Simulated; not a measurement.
# BGeSiH5 at 2 levels of theory: results, times and hardware

BGeSiH5 (SMILES B[Si][GeH3]) has 8 atoms, and is taken here as neutral and with spin multiplicity 1. A run at the r²SCAN-D4/def2-SVP level (89 basis functions) finished in 1.3 s, on 2 threads of an Arm Neoverse V2. Every run below took under ten seconds.

Neighbour distances: Ge–Si 2.37 Å, B–Si 1.90 Å, Ge–H 1.51 Å, B–H 1.17 to 1.18 Å. Single points, run with an electronic-structure code. Each run used 2 threads of an Arm Neoverse V2.
- r²SCAN-D4 (def2-SVP, 89 functions; no search from other starts): 1.3 s; energy −2393.81983 hartree
- HF (STO-3G, 37 functions): 0.12 s; energy −2364.56293 hartree

No ratio is drawn from the two times, since the runs differ in settings.

The r²SCAN-D4/def2-SVP run was launched with `dft run input.yaml --threads 2 --pin off --max-ram 4350MiB --events-out events.jsonl --progress --plain --runs-dir runs`.

Each time is the wall time of a single run on a host shared with other jobs, which makes it rough. The program was a development build of December 2026, and later builds may differ in speed. Unless noted, its times include a search for a lower state from other starts. The results hold for the settings shown, and need not be converged.
